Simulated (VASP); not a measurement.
# How long does HSE06 take for CuI2?

The system is a crystal of composition CuI2. A run at the HSE06 level (3 atoms, 3×3×2 k mesh) needed 6.7 min in VASP, with 1 MPI rank on an Intel Xeon Platinum 8375C (Ice Lake). Every run below took under ten minutes.

Cell: 3 atoms, space group P-3m1, edges of 4.087, 4.087 and 6.752 Å, angles of 90°, 90° and 120°, 32.56 Å³ per atom. Single points with forces and stress, computed with VASP 6.6.1. Settings: plane waves to 520 eV with PAW (Cu, I); no spin polarisation.

| Method | k mesh | Gap (eV) | Pressure (GPa) | Largest force (eV/Å) | Wall time | Hardware |
| --- | --- | --- | --- | --- | --- | --- |
| PBE | 5×5×3 | none | −2.6 | 0.477 | 57 s | 1 MPI rank, Intel Xeon Platinum 8488C (Sapphire Rapids) |
| HSE06 | 3×3×2 | none | −2.8 | 0.448 | 6.7 min | 1 MPI rank, Intel Xeon Platinum 8375C (Ice Lake) |

No ratio is drawn from the two times, since the runs differ in hardware and settings. The time of HSE06 includes a first step with PBE, which took 20 s.

Each step of the HSE06 run was launched with `mpirun -np 1 vasp_std > vasp.out`.

Each time is the wall time of a single run on a shared host, where other jobs can slow it. The 3×3×2 mesh is coarse, and a denser one would cost more. The results hold for the settings shown, and need not be converged.
